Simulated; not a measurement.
# How long does HSE06 take for LiTaO3?

The system is a crystal of composition LiTaO3. A run at the HSE06 level (10 atoms, 4×4×4 k mesh) needed 40 s, on 8 threads of an Arm Neoverse V2. Every run below took under a minute.

Cell: 10 atoms, space group P4/mbm, edges of 5.379, 5.379 and 3.916 Å, angles of 90°, 11.33 Å³ per atom. Single points with forces, stress and bands on a path, computed with an electronic-structure code. Settings: no spin polarisation. Hardware for each run: 8 threads of an Arm Neoverse V2.

| Method | Basis | k mesh | Gap (eV) | Pressure (GPa) | Largest force (eV/Å) | Wall time | Notes |
| --- | --- | --- | --- | --- | --- | --- | --- |
| PBE | PAW, 420 eV | 6×6×6 | 2.50 | 4.8 | 0.158 | 3.0 s |  |
| r²SCAN | PAW, 500 eV | 6×6×6 | 2.92 | 0.0 | 0.001 | 4.8 s | also fields on a grid |
| HSE06 | PAW, 420 eV | 4×4×4 | 3.88 | −1.2 | 0.087 | 40 s |  |
| PBE0 | PAW, 420 eV | 4×4×4 | 4.63 | −1.1 | 0.083 | 39 s |  |

No ratio to PBE is drawn for r²SCAN, HSE06 or PBE0, since the runs differ in settings.

Starting cell: 10 atoms, space group P4/mbm, edges of 5.424, 5.424 and 3.942 Å, angles of 90°, 11.60 Å³ per atom. Relaxations of cell and atoms, run with an electronic-structure code. Settings: a 4×4×6 k mesh; no spin polarisation. Each one ran with 4 threads of an Arm Neoverse V2.

| Method | Basis | Relaxed volume (Å³/atom) | Gap (eV) | Wall time |
| --- | --- | --- | --- | --- |
| PBEsol | PAW, 420 eV | 11.29 | 2.41 | 9.9 s |
| r²SCAN | PAW, 500 eV | 11.33 | 2.92 | 16 s |

No cost ratio is given, since the runs differ in settings.

The HSE06 run was launched with `dft run input.yaml --threads 8 --pin off --max-ram 11059MiB --backend cpu --events-out ev --progress --plain --runs-dir out`.

Times are wall-clock times, each measured once on a shared host, where other jobs can slow it. The program was a development build of December 2026, and later builds may differ in speed. Gaps are read on the k mesh, which can miss the band edges. The results hold for the settings shown, and need not be converged.
